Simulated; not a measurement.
BGeNH at 11 levels of theory: results, times and hardware

BGeNH has 4 atoms, and is taken here with a charge of +1 and with spin multiplicity 5, which need not be its ground state. A run at the CCSDT(Q)/cc-pVDZ level (60 basis functions) took 3.4 min, on 1 thread of an Arm Neoverse V1. Every run below took under five minutes.

Neighbour distances: Ge–N 1.89 Å, B–N 1.36 Å, B–H 1.20 Å. Single points, run with an electronic-structure code. Settings: cc-pVDZ (60 functions); unrestricted. Each one ran with 1 thread of an Arm Neoverse V1.

Method    Energy (hartree)  Correlation energy (hartree)  Wall time  Notes
BLYP      −2156.65464       –                             11 s
PBE       −2156.19124       –                             10 s
r²SCAN    −2156.55777       –                             26 s
HF        −2154.59474       –                             8.5 s
B3LYP     −2156.65300       –                             13 s
PBE0      −2156.24346       –                             6.0 s
ωB97M-V   −2156.45318       –                             23 s
B2PLYP    −2156.10264       –                             16 s       16 frozen orbitals
RPA@PBE   −2154.96731       −0.47116                      12 s       16 frozen orbitals
CCSD(T)   −2154.84276       −0.26314                      57 s       16 frozen orbitals
CCSDT(Q)  −2154.84628       −0.26666                      3.4 min    16 frozen orbitals

No ratio to PBE is drawn for the higher levels, because of searches for a lower state. Some correlated runs don't start from the lowest Hartree–Fock determinant. CCSDT(Q) lies 3.52 millihartree below CCSD(T). The T1 diagnostic reaches 0.059, so coupled cluster is less dependable here than usual.

The CCSDT(Q) run was launched with:
    dft run in.yaml --threads 1 --pin off --events-out ev --progress --plain --max-ram 2393MiB

Each time is the wall time of a single run on a host shared with other jobs, which makes it rough. The program was a development build of December 2026, and later builds may differ in speed. Unless noted, its times include a search for a lower state from other starts. Results belong to these settings; their convergence is not shown here.
